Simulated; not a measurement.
# How long does MP2 take for BH2OCl?

BH2OCl has 5 atoms, and is taken here with a charge of −1 and with spin multiplicity 2. A run at the MP2/def2-TZVPP level (132 basis functions) finished in 2.1 s, on 1 thread of an Arm Neoverse V2. Every run below took under a minute.

Neighbour distances: B–Cl 2.00 Å, B–O 1.43 Å, O–H 0.96 Å, B–H 1.23 Å. Single points, run with an electronic-structure code. Settings: def2-TZVPP (132 functions); unrestricted. Hardware for each run: 1 thread of an Arm Neoverse V2.

| Method | Energy (hartree) | Correlation energy (hartree) | Wall time | Notes |
| --- | --- | --- | --- | --- |
| PBE | −561.28007 | – | 2.6 s |  |
| r²SCAN | −561.50899 | – | 6.6 s |  |
| HF | −560.30981 | – | 1.5 s |  |
| B3LYP | −561.61380 | – | 3.6 s |  |
| PBE0-D4 | −561.32458 | – | 3.6 s |  |
| ωB97M-V | −561.52581 | – | 14 s |  |
| MP2 | −560.85172 | −0.54191 | 2.1 s | 7 frozen orbitals |

No ratio to PBE is drawn for the higher levels, because of searches for a lower state.

The MP2 run was launched with `dft run in.yaml --threads 1 --pin off --max-ram 3480MiB --events-out events.jsonl --progress --plain --runs-dir runs`.

Times are wall-clock times, each measured once on a host shared with other jobs, which makes it rough. The times of the program are those of a development build of December 2026. Unless noted, its times include a search for a lower state from other starts. Results belong to these settings; their convergence is not shown here.
